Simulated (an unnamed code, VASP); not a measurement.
# How long does r²SCAN take for ZrNbN3?

The system is a crystal of composition ZrNbN3. A relaxation of cell and atoms at the r²SCAN+rVV10 level (10 atoms, 6×6×6 k mesh) finished in 72 s in the unnamed code, on 4 threads of an Arm Neoverse V1.

Starting cell: 10 atoms, space group R-3, edges of 5.719 Å, angles of 56.1°, 12.02 Å³ per atom. Relaxation of cell and atoms, run with the unnamed code. Settings: plane waves to 500 eV with PAW; a 6×6×6 k mesh; no spin polarisation. r²SCAN+rVV10 took 72 s on 4 threads of an Arm Neoverse V1. Result: relaxed volume 12.17 Å³/atom, gap 1.89 eV.

The cell is the same as at the start above. Single point with forces and stress, run with VASP 6.6.1. Settings: plane waves to 600 eV with PAW (N, Nb_sv, Zr_sv); a 6×6×6 k mesh; no spin polarisation; PBEsol. Result: gap 1.51 eV, pressure −0.1 GPa, largest force 0.039 eV/Å.

The r²SCAN+rVV10 run was launched with `dft run input.yaml --threads 4 --pin off --max-ram 4608MiB --backend cpu --events-out ev --progress --plain --runs-dir out`.

Each time is the wall time of a single run on a host shared with other jobs, which makes it rough. The times of the unnamed code are those of a development build of December 2026. Gaps are read on the k mesh, which can miss the band edges. Results belong to these settings; their convergence is not shown here.
